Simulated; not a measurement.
# What PBE and CCSD(T) cost for Si2H6Cl2

Si2H6Cl2 has 10 atoms, and is taken here as neutral and with spin multiplicity 1. A run at the CCSD(T)/def2-TZVPP level (252 basis functions) took 93 s, on 4 threads of an Intel Xeon at 2.7 GHz.

Neighbour distances: Si–Cl 2.06 Å, Si–H 1.48 Å. No bond of normal length joins SiH3Cl and SiH3Cl, which come within 3.04 Å. The geometry need not be a minimum. Single points, run with an electronic-structure code. Hardware for each run: 4 threads of an Intel Xeon at 2.7 GHz.

| Method | Basis | Energy (hartree) | Correlation energy (hartree) | HOMO–LUMO gap (eV) | Wall time | Notes |
| --- | --- | --- | --- | --- | --- | --- |
| BLYP-D4 | def2-TZVPP (252 functions) | −1503.10530 | – | – | 2.6 s |  |
| PBE-D4 | def2-TZVPP (252 functions) | −1502.42754 | – | – | 2.8 s |  |
| B97M-V | def2-TZVPP (252 functions) | −1502.72978 | – | – | 8.5 s |  |
| r²SCAN-D4 | def2-TZVPP (252 functions) | −1502.99951 | – | – | 3.7 s |  |
| HF | STO-3G (42 functions) | −1483.94653 | – | – | 1.6 s |  |
| B3LYP-D4 | def2-TZVPP (252 functions) | −1503.21046 | – | – | 4.3 s |  |
| PBE0-D4 | def2-TZVPP (252 functions) | −1502.56770 | – | 8.79 | 4.6 s |  |
| ωB97M-V | def2-TZVPP (252 functions) | −1503.00971 | – | – | 9.5 s |  |
| PBE-QIDH | def2-TZVPP (252 functions) | −1502.22877 | – | – | 6.5 s | 20 frozen orbitals |
| MP2 | def2-QZVPP (460 functions) | −1501.24548 | −0.70622 | – | 24 s | 20 frozen orbitals |
| RPA@PBE | def2-TZVPP (252 functions) | −1501.60757 | −1.17116 | – | 5.5 s | 20 frozen orbitals |
| CCSD(T) | def2-TZVPP (252 functions) | −1501.24241 | −0.74731 | – | 93 s | 20 frozen orbitals |

On like hardware and at like settings, PBE-QIDH/def2-TZVPP took about 2.4 times as long as PBE-D4/def2-TZVPP, RPA@PBE/def2-TZVPP about 2.0 times and CCSD(T)/def2-TZVPP about 33 times. No ratio to PBE-D4/def2-TZVPP is drawn for MP2/def2-QZVPP, since the runs differ in settings.

The CCSD(T)/def2-TZVPP run was launched with `dft run in.yaml --threads 4 --pin off --events-out ev --progress --plain --max-ram 9574MiB`.

Times are wall-clock times, each measured once on a shared host, where other jobs can slow it. The program was a development build of December 2026, and later builds may differ in speed. Unless noted, its times include a search for a lower state from other starts. Results belong to these settings; their convergence is not shown here.
